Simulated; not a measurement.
# LiPd2Ga: results and run times by method

The system is a crystal of composition LiPd2Ga. A relaxation of cell and atoms at the r²SCAN level (4 atoms, 14×14×14 k mesh) needed 60 s, on 1 thread of an Intel Xeon 6975P-C (Granite Rapids).

Starting cell: 4 atoms, space group Fm-3m, edges of 4.293 Å, angles of 60°, 13.98 Å³ per atom. Relaxations of cell and atoms, computed with an electronic-structure code. Settings: a 14×14×14 k mesh; no spin polarisation.
- PBE (plane waves to 420 eV with PAW): 31 s on 1 thread of an Arm Neoverse V1; relaxed volume 13.93 Å³/atom, no gap
- r²SCAN (plane waves to 500 eV with PAW): 60 s on 1 thread of an Intel Xeon 6975P-C (Granite Rapids); relaxed volume 13.51 Å³/atom, no gap

No ratio is drawn from the two times, since the runs differ in hardware and settings.

The r²SCAN run was launched with `dft run input.yaml --threads 1 --pin off --max-ram 2560MiB --backend cpu --events-out ev --progress --plain --runs-dir out`.

Each time is the wall time of a single run on a shared host, where other jobs can slow it. The times of the program are those of a development build of December 2026. Results belong to these settings; their convergence is not shown here.
